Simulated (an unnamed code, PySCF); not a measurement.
# The cost of calculations on AlAsH3Cl3

AlAsH3Cl3 (SMILES [Cl][Al-]([Cl])([Cl])[AsH3+]) has 8 atoms, and is taken here as neutral and with spin multiplicity 1. A run at the CCSD(T)/def2-TZVPP level (258 basis functions) took 4.7 min in the unnamed code, on 4 threads of an Arm Neoverse V1.

Neighbour distances: Al–As 2.58 Å, Al–Cl 2.10 Å, As–H 1.50 Å. Single points, computed with the unnamed code. Each one ran with 4 threads of an Arm Neoverse V1.

| Method | Basis | Energy (hartree) | Correlation energy (hartree) | HOMO–LUMO gap (eV) | Dipole (D) | Wall time | Notes |
| --- | --- | --- | --- | --- | --- | --- | --- |
| LDA | def2-TZVPP (258 functions) | −3852.15622 | – | 5.70 | – | 1.6 s |  |
| BLYP-D4 | def2-TZVPP (258 functions) | −3861.02882 | – | 5.69 | – | 3.1 s |  |
| B97M-V | def2-TZVPP (258 functions) | −3860.15794 | – | 6.32 | – | 16 s |  |
| r²SCAN-D4 | def2-TZVPP (258 functions) | −3860.86133 | – | 6.32 | 5.39 | 8.0 s | also forces |
| CAM-B3LYP-D4 | def2-TZVPP (258 functions) | −3861.15821 | – | 10.38 | – | 7.0 s |  |
| HSE06-D4 | def2-TZVPP (258 functions) | −3860.12115 | – | 7.18 | – | 7.0 s |  |
| PBE0-D4 | def2-TZVPP (258 functions) | −3860.14918 | – | 7.96 | – | 6.5 s |  |
| PBE-QIDH | def2-TZVPP (258 functions) | −3859.48743 | – | – | – | 9.0 s | 29 frozen orbitals |
| MP2 | def2-QZVPP (459 functions) | −3858.00818 | −1.27290 | – | – | 28 s | 29 frozen orbitals |
| RPA@PBE | def2-TZVPP (258 functions) | −3858.08403 | −1.51192 | – | – | 7.0 s | 29 frozen orbitals |
| CCSD(T) | def2-TZVPP (258 functions) | −3857.66946 | −1.02480 | – | – | 4.7 min | 29 frozen orbitals |

With matching settings and hardware, PBE-QIDH/def2-TZVPP took about 5.5 times as long as LDA/def2-TZVPP, RPA@PBE/def2-TZVPP about 4.2 times and CCSD(T)/def2-TZVPP about 170 times. No ratio to LDA/def2-TZVPP is drawn for r²SCAN-D4/def2-TZVPP or MP2/def2-QZVPP, since the runs differ in settings.

Neighbour distances: Al–As 2.58 Å, Al–Cl 2.10 Å, As–H 1.50 Å. Single points, computed with PySCF 2.14.0. Settings: density fitting. Each one ran with 2 threads of an Intel Xeon Platinum 8488C (Sapphire Rapids).

| Method | Basis | Energy (hartree) | Correlation energy (hartree) | HOMO–LUMO gap (eV) | Dipole (D) | Notes |
| --- | --- | --- | --- | --- | --- | --- |
| PBE-D4 | def2-TZVPP (258 functions) | −3859.94347 | – | 5.73 | 5.20 |  |
| r²SCAN-D4 | def2-TZVPP (258 functions) | −3860.86162 | – | 6.32 | 5.39 |  |
| PBE0-D4 | def2-TZVPP (258 functions) | −3860.14923 | – | 7.96 | 5.43 |  |
| PBE-QIDH | def2-TZVPP (258 functions) | −3859.48732 | – | – | – | 29 frozen orbitals |
| MP2 | def2-TZVPP (258 functions) | −3857.56753 | −0.92303 | – | – | 29 frozen orbitals |
| CCSD(T) | def2-TZVP (214 functions) | −3857.65103 | −1.00757 | – | – | 29 frozen orbitals |

The CCSD(T)/def2-TZVPP run was launched with `dft run in.yaml --threads 4 --pin off --events-out ev --progress --plain --max-ram 10444MiB`.

Times are wall-clock times, each measured once on a host shared with other jobs, which makes it rough. The times of the unnamed code are those of a development build of December 2026. Unless noted, its times include a search for a lower state from other starts. Results belong to these settings; their convergence is not shown here.
